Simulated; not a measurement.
The cost of calculations on CuGa3

The system is a crystal of composition CuGa3. A run at the r²SCAN level (4 atoms, 12×12×6 k mesh) finished in 37 s, on 1 thread of an Intel Xeon Platinum 8259CL (Cascade Lake). Every run below took under a minute.

Cell: 4 atoms, space group P4/mmm, edges of 2.844, 2.844 and 8.137 Å, angles of 90°, 16.46 Å³ per atom. Single points with forces and stress, run with an electronic-structure code. Settings: no spin polarisation.

Method  Basis        k mesh   Gap (eV)  Pressure (GPa)  Largest force (eV/Å)  Wall time  Hardware
PBE     PAW, 420 eV  8×8×4    none      0.4             0.041                 1.7 s      4 threads, Intel Xeon Platinum 8259CL (Cascade Lake)
r²SCAN  PAW, 500 eV  12×12×6  none      −4.0            0.116                 37 s       1 thread, Intel Xeon Platinum 8259CL (Cascade Lake)

No ratio is drawn from the two times, since the runs differ in hardware and settings.

The r²SCAN run was launched with:
    dft run input.yaml --threads 1 --pin off --max-ram 2560MiB --backend cpu --events-out ev --progress --plain --runs-dir out

Each time is the wall time of a single run on a shared host, where other jobs can slow it. The times of the program are those of a development build of December 2026. Results belong to these settings; their convergence is not shown here.
